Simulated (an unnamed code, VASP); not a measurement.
# SnSiCl2: results and run times by method

The system is a slab of composition SnSiCl2. A run at the HSE06 level (4 atoms, 6×6×1 k mesh) needed 2.9 min in the unnamed code, on 4 threads of an Arm Neoverse V2.

Cell: 4 atoms, edges of 4.346, 4.346 and 34.100 Å, angles of 90°, 90° and 120°. Single points with forces, stress and bands on a path, computed with the unnamed code. Settings: no spin polarisation.

| Method | Basis | k mesh | Gap (eV) | Largest force (eV/Å) | Wall time | Hardware |
| --- | --- | --- | --- | --- | --- | --- |
| PBE | PAW, 420 eV | 12×12×1 | 0.71 | 0.274 | 11 s | 4 threads, Arm Neoverse V2 |
| r²SCAN | PAW, 500 eV | 12×12×1 | 0.96 | 0.008 | 19 s | 4 threads, Arm Neoverse V2 |
| HF | PAW, 420 eV | 6×6×1 | 6.78 | 0.154 | 6.2 min | 4 threads, Arm Neoverse V2 |
| HSE06 | PAW, 420 eV | 6×6×1 | 1.40 | 0.089 | 2.9 min | 4 threads, Arm Neoverse V2 |
| HSE06 | PAW, 420 eV | 6×6×1 | 1.40 | 0.089 | 63 s | 1 × NVIDIA H100 + 2 threads, AMD EPYC 7R13 (Zen 3) |
| PBE0 | PAW, 420 eV | 6×6×1 | 2.03 | 0.103 | 2.8 min | 4 threads, Arm Neoverse V2 |

On like hardware and at like settings, PBE0 took about 0.45 times as long as HF. A ratio under one can come from fewer iterations or a quieter host. No ratio to HF is drawn for HSE06 (GPU), since the runs differ in hardware.

The cell is the same as above. Single points with forces and stress, computed with VASP 6.6.1. Settings: a 6×6×1 k mesh; no spin polarisation.

| Method | Basis | Gap (eV) | Largest force (eV/Å) | Notes |
| --- | --- | --- | --- | --- |
| PBE | PAW (Cl, Si, Sn_d), 400 eV | 0.71 | 0.251 |  |
| r²SCAN | PAW (Cl, Si, Sn_d), 440 eV | 0.96 | 0.053 | also fields on a grid |
| PBE0 | PAW (Cl, Si, Sn_d), 400 eV | 2.05 | 0.135 | also fields on a grid |

The gap is 1.34 eV wider with PBE0 than with PBE.

The starting cell is the same as above. Relaxation of the atoms and part of the cell, computed with the unnamed code. Settings: plane waves to 420 eV with PAW; a 6×6×1 k mesh; no spin polarisation. HSE06 took 8.6 min on 4 threads of an Arm Neoverse V2. Result: gap 1.38 eV.

Another structure of this composition, at the start: 4 atoms, edges of 4.409, 4.409 and 34.100 Å, angles of 90°, 90° and 120°. Relaxations of the atoms and part of the cell, run with the unnamed code. Settings: a 6×6×1 k mesh; no spin polarisation. Each run used 4 threads of an Arm Neoverse V2.

| Method | Basis | Gap (eV) | Wall time |
| --- | --- | --- | --- |
| PBEsol | PAW, 420 eV | 0.64 | 13 s |
| r²SCAN | PAW, 500 eV | 0.96 | 36 s |

No ratio is drawn from the two times, since the runs differ in settings.

The HSE06 (single point, CPU) run was launched with `dft run input.yaml --threads 4 --pin off --max-ram 5529MiB --backend cpu --events-out ev --progress --plain --runs-dir out`.

Times are wall-clock times, each measured once on a shared host, where other jobs can slow it. Other jobs may have used the GPU too. The times of the unnamed code are those of a development build of December 2026. Gaps lie between the cell's highest filled and lowest empty level on the k mesh. Results belong to these settings; their convergence is not shown here.
